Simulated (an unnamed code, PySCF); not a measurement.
# What r²SCAN and CCSD(T) cost for C4H11BO

C4H11BO (SMILES CCBOCC) has 17 atoms, and is taken here as neutral and with spin multiplicity 1. A run at the CCSD(T)/def2-SVP level (139 basis functions) needed 35 s in the unnamed code, on 2 threads of an Intel Xeon at 2.7 GHz.

Neighbour distances include: C–O 1.42 Å, B–O 1.35 Å, C–C 1.52 to 1.53 Å, B–C 1.57 Å. Single points, run with the unnamed code. Hardware for each run: 2 threads of an Intel Xeon at 2.7 GHz.

| Method | Basis | Energy (hartree) | Correlation energy (hartree) | Wall time | Notes |
| --- | --- | --- | --- | --- | --- |
| MP2 | def2-TZVPP (340 functions) | −258.61193 | −1.04033 | 13 s | 6 frozen orbitals |
| CCSD(T) | def2-SVP (139 functions) | −258.22877 | −0.94458 | 35 s | 6 frozen orbitals |

No cost ratio is given, since the runs differ in settings.

Another geometry was used too. Neighbour distances include: C–O 1.41 Å, B–O 1.33 Å, C–C 1.52 to 1.53 Å, B–C 1.59 Å. NMR calculation, computed with PySCF 2.14.0 (with in-house routines). Settings: aug-cc-pVDZ (237 functions); density fitting; continuum solvent, acetonitrile; ωB97X. Result: mean C shielding 171.5 ppm, mean H shielding 29.80 ppm, HOMO–LUMO gap 11.69 eV.

Neighbour distances include: C–O 1.41 Å, B–O 1.33 Å, C–C 1.52 to 1.53 Å, B–C 1.59 Å. Single point, computed with the unnamed code. Settings: def2-SVP (139 functions); no search from other starts. r²SCAN-D4 took 2.1 s on 2 threads of an Intel Xeon at 2.7 GHz. Result: energy −258.81212 hartree.

The CCSD(T)/def2-SVP run was launched with `dft run input.yaml --threads 2 --pin off --max-ram 5220MiB --events-out events.jsonl --progress --plain --runs-dir runs`.

Each time is the wall time of a single run on a host shared with other jobs, which makes it rough. The unnamed code was a development build of December 2026, and later builds may differ in speed. Unless noted, its times include a search for a lower state from other starts. Results belong to these settings; their convergence is not shown here.
